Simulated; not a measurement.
The cost of calculations on AlNHS

AlNHS has 4 atoms, and is taken here as neutral and with spin multiplicity 2. A run at the CCSDT(Q)/cc-pVDZ level (55 basis functions) finished in 8.2 min, on 1 thread of an Arm Neoverse N1. Every run below took under ten minutes.

Neighbour distances: Al–S 2.12 Å, Al–N 1.85 Å, N–H 1.02 Å. Single points, run with an electronic-structure code. Settings: cc-pVDZ (55 functions); unrestricted. Each one ran with 1 thread of an Arm Neoverse N1.

Method    Energy (hartree)  Correlation energy (hartree)  Dipole (D)  Wall time  Notes
PBE       −695.52250        –                             –           45 s
r²SCAN    −695.81297        –                             1.75        87 s       also forces
HF        −694.43521        –                             –           13 s
B3LYP     −695.92241        –                             –           42 s
BHLYP     −695.85338        –                             –           44 s
r²SCAN0   −695.79076        –                             –           1.8 min
B2PLYP    −695.56947        –                             –           57 s       11 frozen orbitals
RPA@PBE   −694.93216        −0.56283                      –           53 s       11 frozen orbitals
BCCD(T)   −696.15306        −0.33524                      –           2.5 min    11 frozen orbitals; scalar-relativistic
CCSDT(Q)  −694.77723        −0.34202                      –           8.2 min    11 frozen orbitals

No ratio to PBE is drawn for the higher levels, because of different settings or searches for a lower state. ⟨S²⟩ of the unrestricted determinant reaches 1.78, against 0.75 for a pure spin state. The T1 diagnostic reaches 0.091, so coupled cluster is less dependable here than usual.

The CCSDT(Q) run was launched with:
    dft run in.yaml --threads 1 --pin off --events-out ev --progress --plain --max-ram 2393MiB

Times are wall-clock times, each measured once on a shared host, where other jobs can slow it. The times of the program are those of a development build of December 2026. Unless noted, its times include a search for a lower state from other starts. The results hold for the settings shown, and need not be converged.
